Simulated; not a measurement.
# Timings for C7H7FO: r²SCAN, CCSD(T) and more

C7H7FO (SMILES C=Cc1cc(C)c(F)o1) has 16 atoms, and is taken here as neutral and with spin multiplicity 1. A run at the CCSD(T)/def2-SVP level (161 basis functions) finished in 57 s, on 4 threads of an Arm Neoverse V2. Every run below took under a minute.

Neighbour distances: C–F 1.32 Å, C–O 1.34 to 1.38 Å, C–C 1.34 to 1.50 Å, C–H 1.09 to 1.10 Å. Single points, computed with an electronic-structure code. Each run used 4 threads of an Arm Neoverse V2.

| Method | Basis | Energy (hartree) | Correlation energy (hartree) | HOMO–LUMO gap (eV) | Dipole (D) | Wall time | Notes |
| --- | --- | --- | --- | --- | --- | --- | --- |
| PBE0 | def2-SVPD (242 functions) | −445.18218 | – | 5.04 | 1.91 | 6.6 s | also forces |
| MP2 | def2-TZVPP (377 functions) | −445.16872 | −1.59518 | – | – | 12 s | 9 frozen orbitals |
| CCSD(T) | def2-SVP (161 functions) | −444.45269 | −1.38858 | – | – | 57 s | 9 frozen orbitals |

No ratio to PBE0/def2-SVPD is drawn for MP2/def2-TZVPP or CCSD(T)/def2-SVP, since the runs differ in settings.

Another geometry was used too. Neighbour distances: C–F 1.33 Å, C–O 1.34 to 1.36 Å, C–C 1.33 to 1.49 Å, C–H 1.07 to 1.09 Å. Single point, computed with an electronic-structure code. Settings: def2-SVP (161 functions); no search from other starts. r²SCAN-D4 took 1.9 s on 4 threads of an Arm Neoverse V2. Result: energy −445.41198 hartree.

The CCSD(T)/def2-SVP run was launched with `dft run input.yaml --threads 4 --pin off --max-ram 7830MiB --events-out events.jsonl --progress --plain --runs-dir runs`.

Each time is the wall time of a single run on a host shared with other jobs, which makes it rough. The times of the program are those of a development build of December 2026. Unless noted, its times include a search for a lower state from other starts. The results hold for the settings shown, and need not be converged.
